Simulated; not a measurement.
# What PBE and r²SCAN cost for Sr2Zn3P2Te2O14

The system is a periodic cell of composition Sr2Zn3P2Te2O14. A run at the r²SCAN level (46 atoms, 4×3×2 k mesh) needed 13 min, on 1 thread of an Intel Xeon at 2.5 GHz (Skylake/Cascade Lake).

Cell: 46 atoms, space group P2_1/c, edges of 5.295, 7.980 and 15.532 Å, angles of 90°, 90.3° and 90°, 14.27 Å³ per atom. Single points with forces, stress, populations and field gradients, run with an electronic-structure code. Settings: a 4×3×2 k mesh; no spin polarisation. Hardware for each run: 1 thread of an Intel Xeon at 2.5 GHz (Skylake/Cascade Lake).
- PBE (plane waves to 420 eV with PAW): 7.4 min; gap 3.87 eV, pressure −0.1 GPa, largest force 0.206 eV/Å
- r²SCAN (plane waves to 500 eV with PAW): 13 min; gap 4.27 eV, pressure −5.0 GPa, largest force 0.850 eV/Å

No cost ratio is given, since the runs differ in settings.

The r²SCAN run was launched with `dft run input.yaml --threads 1 --pin off --max-ram 3072MiB --backend cpu --events-out ev --progress --plain --runs-dir out`.

Each time is the wall time of a single run on a host shared with other jobs, which makes it rough. The times of the program are those of a development build of December 2026. Gaps are read on the k mesh, which can miss the band edges. The results hold for the settings shown, and need not be converged.
